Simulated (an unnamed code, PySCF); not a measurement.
# The cost of calculations on C6H14

C6H14 (SMILES CCC(C)(C)C) has 20 atoms, and is taken here as neutral and with spin multiplicity 1. A run at the CCSD(T)/def2-TZVPP level (382 basis functions) took 11 s in the unnamed code, on one NVIDIA H100 GPU and 2 threads of an AMD EPYC 7R13 (Zen 3).

Neighbour distances: C–C 1.52 to 1.54 Å, C–H 1.09 to 1.10 Å. Single points, run with the unnamed code. Each run used one NVIDIA H100 GPU and 2 threads of an AMD EPYC 7R13 (Zen 3).

| Method | Basis | Energy (hartree) | Correlation energy (hartree) | HOMO–LUMO gap (eV) | Dipole (D) | Wall time | Notes |
| --- | --- | --- | --- | --- | --- | --- | --- |
| LDA | def2-TZVPP (382 functions) | −234.89130 | – | 7.46 | – | 1.6 s |  |
| revPBE-D4 | def2-TZVPP (382 functions) | −237.13510 | – | 7.64 | – | 2.5 s |  |
| B97M-V | def2-TZVPP (382 functions) | −237.17808 | – | 8.07 | – | 2.7 s |  |
| r²SCAN-D4 | def2-TZVPP (382 functions) | −237.01691 | – | 8.53 | 0.06 | 3.0 s | also forces |
| CAM-B3LYP-D4 | def2-TZVPP (382 functions) | −237.03548 | – | 11.87 | – | 3.4 s |  |
| HSE06-D4 | def2-TZVPP (382 functions) | −236.86406 | – | 8.92 | – | 2.7 s |  |
| PBE0-D4 | def2-TZVPP (382 functions) | −236.88093 | – | 9.69 | – | 1.9 s |  |
| PBE-QIDH | def2-TZVPP (382 functions) | −236.84297 | – | – | – | 4.1 s | 6 frozen orbitals |
| MP2 | def2-QZVPP (762 functions) | −236.60431 | −1.14033 | – | – | 4.4 s | 6 frozen orbitals |
| RPA@PBE | def2-TZVPP (382 functions) | −237.21857 | −1.82101 | – | – | 4.0 s | 6 frozen orbitals |
| CCSD(T) | def2-TZVPP (382 functions) | −236.64123 | −1.18850 | – | – | 11 s | 6 frozen orbitals |

No ratio to LDA/def2-TZVPP is drawn for the higher levels, because of different settings or a GPU on a shared host.

Another geometry was used too. Neighbour distances: C–C 1.53 to 1.54 Å, C–H 1.09 Å. Single points, computed with PySCF 2.14.0. Settings: 6-31G* (112 functions). Hardware for each run: 1 thread of an Intel Xeon at 2.7 GHz.

| Method | Energy (hartree) | Correlation energy (hartree) | HOMO–LUMO gap (eV) | Dipole (D) | Notes |
| --- | --- | --- | --- | --- | --- |
| PBE | −236.71536 | – | 8.59 | 0.04 |  |
| r²SCAN | −236.90934 | – | 9.38 | 0.04 |  |
| PBE0 | −236.77608 | – | 10.92 | 0.04 |  |
| B2PLYP | −236.74737 | – | – | – | 6 frozen orbitals |
| CCSD(T) | −236.25642 | −0.89370 | – | – | 6 frozen orbitals |

The CCSD(T)/def2-TZVPP run was launched with `dft run in.yaml --threads 2 --pin off --events-out ev --progress --plain --max-ram 31744MiB --backend cuda --devices 0, --max-vram 18GiB`.

Times are wall-clock times, each measured once on a shared host, where other jobs can slow it. Other jobs may have used the GPU too. The unnamed code was a development build of December 2026, and later builds may differ in speed. Unless noted, its times include a search for a lower state from other starts. Results belong to these settings; their convergence is not shown here.
